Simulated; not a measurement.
Timings for AlSnH3OBr: HF and r²SCAN

AlSnH3OBr has 7 atoms, and is taken here as neutral and with spin multiplicity 2. A run at the r²SCAN-D4/def2-SVP level (105 basis functions) finished in 4.5 s, on 2 threads of an Arm Neoverse V2. Every run below took under ten seconds.

Neighbour distances include: Al–Sn 2.70 Å, Al–Br 2.27 Å, Al–O 1.63 Å, Sn–H 1.79 Å. Single points, run with an electronic-structure code. Settings: unrestricted. Each one ran with 2 threads of an Arm Neoverse V2.

Method     Basis                     Energy (hartree)  Wall time  Notes
r²SCAN-D4  def2-SVP (105 functions)  −3107.55918       4.5 s      no search from other starts; core potential
HF         STO-3G (62 functions)     −8822.55955       1.6 s

No ratio is drawn from the two times, since the runs differ in settings.

The r²SCAN-D4/def2-SVP run was launched with:
    dft run input.yaml --threads 2 --pin off --max-ram 4350MiB --events-out events.jsonl --progress --plain --runs-dir runs

Times are wall-clock times, each measured once on a shared host, where other jobs can slow it. The times of the program are those of a development build of December 2026. Unless noted, its times include a search for a lower state from other starts. The results hold for the settings shown, and need not be converged.
